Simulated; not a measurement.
# C2B3 at 9 levels of theory: results, times and hardware

C2B3 has 5 atoms, and is taken here as neutral and with spin multiplicity 2. A run at the RPA@PBE/def2-TZVP level (155 basis functions) took 2.3 s, on 4 threads of an Arm Neoverse V2, building on an earlier run. Every run below took under ten seconds.

Neighbour distances: B–C 1.42 to 1.65 Å, B–B 1.65 to 1.68 Å. Single points, computed with an electronic-structure code. Settings: def2-TZVP (155 functions); unrestricted; no search from other starts; started from an earlier run. Hardware for each run: 4 threads of an Arm Neoverse V2.

| Method | Energy (hartree) | Correlation energy (hartree) | Dipole (D) | Wall time | Notes |
| --- | --- | --- | --- | --- | --- |
| PBE-D4 | −150.31011 | – | 1.44 | 1.8 s | also forces |
| revPBE-D4 | −150.50256 | – | – | 1.6 s |  |
| r²SCAN-D4 | −150.42851 | – | – | 3.0 s |  |
| HF | −149.55445 | – | – | 0.95 s |  |
| B3LYP-D4 | −150.52331 | – | – | 1.9 s |  |
| HSE06-D4 | −150.30509 | – | – | 1.7 s |  |
| PBE0-D4 | −150.31422 | – | – | 1.9 s |  |
| MP2 | −150.04279 | −0.48834 | – | 1.1 s | 5 frozen orbitals |
| RPA@PBE | −150.38251 | −0.91454 | – | 2.3 s | 5 frozen orbitals |

No ratio to PBE-D4 is drawn for the higher levels, since the runs differ in settings. ⟨S²⟩ of the unrestricted determinant reaches 1.95, against 0.75 for a pure spin state.

The RPA@PBE run was launched with `dft run in.yaml --threads 4 --pin off --events-out ev --progress --plain --max-ram 3916MiB`.

Each time is the wall time of a single run on a host shared with other jobs, which makes it rough. The program was a development build of December 2026, and later builds may differ in speed. Results belong to these settings; their convergence is not shown here.
